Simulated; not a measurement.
How long does RPA@PBE take for Mg4Se4?

Mg4Se4 has 8 atoms, and is taken here as neutral and with spin multiplicity 1. A run at the RPA@PBE/def2-TZVP level (320 basis functions) needed 23 s, on 4 threads of an Arm Neoverse V2, building on an earlier run. Every run below took under a minute.

Neighbour distances: Mg–Se 2.59 Å, Mg–Mg 3.04 to 3.05 Å. Single points, computed with an electronic-structure code. Settings: def2-TZVP (320 functions); no search from other starts; started from an earlier run. Each run used 4 threads of an Arm Neoverse V2.

Method      Energy (hartree)  Correlation energy (hartree)  HOMO–LUMO gap (eV)  Wall time  Notes
PBE-D4      −10405.09398      –                             2.70                9.5 s
r²SCAN-D4   −10406.88782      –                             3.28                24 s
HF          −10398.30465      –                             8.77                14 s
B3LYP-D4    −10407.24162      –                             3.85                19 s
PBE0-D4     −10405.48485      –                             4.33                26 s       also forces
r²SCAN0-D4  −10406.84369      –                             4.67                29 s
MP2         −10400.15561      −1.85096                      –                   22 s       40 frozen orbitals
RPA@PBE     −10400.94108      −2.74105                      –                   23 s       40 frozen orbitals

No ratio to PBE-D4 is drawn for the higher levels, because of different settings or a start from an earlier run.

The RPA@PBE run was launched with:
    dft run in.yaml --threads 4 --pin off --events-out ev --progress --plain --max-ram 4787MiB

Each time is the wall time of a single run on a shared host, where other jobs can slow it. The times of the program are those of a development build of December 2026. The results hold for the settings shown, and need not be converged.
